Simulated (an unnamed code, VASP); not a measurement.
The cost of calculations on Li15ScNb16O48

The system is a supercell of composition Li15ScNb16O48 with a charge of +2 per cell. A run at the HSE06 level (80 atoms, 1×1×1 k mesh) finished in 1.8 min in the unnamed code, on 8 threads of an Arm Neoverse V1, building on an earlier run.

Cell: 80 atoms, edges of 11.101 Å, angles of 55.7°, 10.90 Å³ per atom. Single points with forces, computed with the unnamed code. Settings: no spin polarisation. Each one ran with 8 threads of an Arm Neoverse V1.

Method  Basis                         k mesh         Gap (eV)  Largest force (eV/Å)  Wall time  Notes
PBE     PAW (an earlier set), 420 eV  2×2×2 shifted  3.57      0.188                 57 s       started from an earlier run; also populations and analysis of states
r²SCAN  PAW (an earlier set), 500 eV  1×1×1          4.00      0.164                 14 s
HSE06   PAW (an earlier set), 420 eV  1×1×1          5.05      0.514                 1.8 min    started from an earlier run; also populations and analysis of states

No ratio to PBE is drawn for r²SCAN or HSE06, since the runs differ in settings.

The cell is the same as above. Single point with forces, stress and fields on a grid, run with VASP 6.6.1. Settings: plane waves to 720 eV with PAW (Li_sv, Nb_sv, O, Sc_sv); a 1×1×1 k mesh; no spin polarisation; r²SCAN on one NVIDIA H100 GPU and 1 MPI rank on an AMD EPYC 7R13 (Zen 3). Result: largest force 0.133 eV/Å.

The HSE06 run was launched with:
    dft run input.yaml --threads 8 --pin off --max-ram 18841MiB --backend cpu --events-out ev --progress --plain --runs-dir out

Each time is the wall time of a single run on a shared host, where other jobs can slow it. The unnamed code was a development build of December 2026, and later builds may differ in speed. Gaps lie between the cell's highest filled and lowest empty level on the k mesh. The 1×1×1 mesh is coarse, and a denser one would cost more. Results belong to these settings; their convergence is not shown here.
